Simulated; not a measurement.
# How long does CCSD(T) take for C5H8OSSi?

C5H8OSSi (SMILES Cc1csc([SiH3])c1O) has 16 atoms, and is taken here as neutral and with spin multiplicity 1. A run at the CCSD(T)/def2-SVP level (160 basis functions) needed 54 s, on 4 threads of an Arm Neoverse V1. Every run below took under a minute.

Neighbour distances include: C–S 1.73 to 1.75 Å, Si–C 1.85 Å, C–O 1.35 Å, C–C 1.37 to 1.50 Å. Single points, run with an electronic-structure code. Each run used 4 threads of an Arm Neoverse V1.

| Method | Basis | Energy (hartree) | Correlation energy (hartree) | Wall time | Notes |
| --- | --- | --- | --- | --- | --- |
| MP2 | def2-TZVPP (382 functions) | −956.78116 | −1.34768 | 18 s | 16 frozen orbitals |
| CCSD(T) | def2-SVP (160 functions) | −956.07849 | −1.19223 | 54 s | 16 frozen orbitals |

No ratio is drawn from the two times, since the runs differ in settings.

Another geometry was used too. Neighbour distances include: C–S 1.72 to 1.74 Å, Si–C 1.87 Å, C–O 1.36 Å, C–C 1.36 to 1.49 Å. Single point, run with an electronic-structure code. Settings: def2-SVP (160 functions); no search from other starts. r²SCAN-D4 took 2.7 s on 4 threads of an Arm Neoverse V1. Result: energy −957.62931 hartree.

The CCSD(T)/def2-SVP run was launched with `dft run input.yaml --threads 4 --pin off --max-ram 7830MiB --events-out events.jsonl --progress --plain --runs-dir runs`.

Times are wall-clock times, each measured once on a host shared with other jobs, which makes it rough. The program was a development build of December 2026, and later builds may differ in speed. Unless noted, its times include a search for a lower state from other starts. Results belong to these settings; their convergence is not shown here.
